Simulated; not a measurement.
# The cost of calculations on ZnPH4OCl

ZnPH4OCl has 8 atoms, and is taken here as neutral and with spin multiplicity 1. A geometry optimisation at the B3LYP/def2-SVP level (101 basis functions) needed 96 s, on 2 threads of an Arm Neoverse V1. Every run below took under five minutes.

Neighbour distances at the start: Zn–Cl 2.21 Å, Zn–O 1.78 Å, P–H 1.43 Å, O–H 0.97 Å. No bond of normal length joins ZnHOCl and PH3, which come within 2.34 Å. Geometry optimisation, run with an electronic-structure code. Settings: def2-SVP (101 functions). B3LYP took 96 s on 2 threads of an Arm Neoverse V1. Result: energy −2658.14070 hartree, dipole 1.92 D.

Neighbour distances at the start: Zn–Cl 2.21 Å, Zn–O 1.79 Å, P–H 1.43 to 1.45 Å, O–H 0.98 Å. No bond of normal length joins ZnHOCl and PH3, which come within 2.58 Å. Geometry optimisation, run with an electronic-structure code. Settings: def2-SVP (101 functions). PBE-D4 took 13 s on 2 threads of an AMD EPYC 9R45 (Zen 5). Result: energy −2657.35270 hartree, dipole 1.85 D.

The B3LYP run was launched with `dft run input.yaml --threads 2 --pin off --max-ram 3072MiB --backend cpu --events-out ev --progress --plain --runs-dir out`.

Each time is the wall time of a single run on a shared host, where other jobs can slow it. The program was a development build of December 2026, and later builds may differ in speed. Unless noted, its times include a search for a lower state from other starts. Results belong to these settings; their convergence is not shown here.
